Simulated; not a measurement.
Sr8Ti8O23F: results and run times by method

The system is a supercell of composition Sr8Ti8O23F with a charge of −1 per cell. A run at the HSE06 level (40 atoms, 1×1×1 shifted k mesh) needed 9.5 s, on one NVIDIA GB200 GPU and 8 threads of an Arm Neoverse V2. Every run below took under ten seconds.

Cell: 40 atoms, edges of 7.783 Å, angles of 90°, 11.79 Å³ per atom. Single point with forces, populations and analysis of states, computed with an electronic-structure code. Settings: plane waves to 420 eV with PAW; a 1×1×1 shifted k mesh; no spin polarisation; symmetry off. HSE06 took 9.5 s on one NVIDIA GB200 GPU and 8 threads of an Arm Neoverse V2. Result: gap 0.49 eV, largest force 0.156 eV/Å.

At one k point in this cell, the results of HSE06 may be off.

Starting cell: 40 atoms, edges of 7.783 Å, angles of 90°, 11.79 Å³ per atom. Its atoms' positions may differ from those above. Relaxation of the atoms, run with an electronic-structure code. Further output: populations. Settings: plane waves to 420 eV with PAW; a 1×1×1 shifted k mesh; no spin polarisation; symmetry off. PBEsol took 6.7 s on one NVIDIA GB200 GPU and 8 threads of an Arm Neoverse V2. Result: gap 0.04 eV.

The HSE06 run was launched with:
    dft run in.yaml --threads 8 --pin off --max-ram 118750MiB --runs-dir r --events-out ev --progress --plain --backend cuda --devices 0, --max-vram 170GiB

Times are wall-clock times, each measured once on a shared host, where other jobs can slow it. Other jobs may have used the GPU too. The times of the program are those of a development build of December 2026. Gaps lie between the cell's highest filled and lowest empty level on the k mesh. The 1×1×1 mesh is coarse, and a denser one would cost more. Results belong to these settings; their convergence is not shown here.
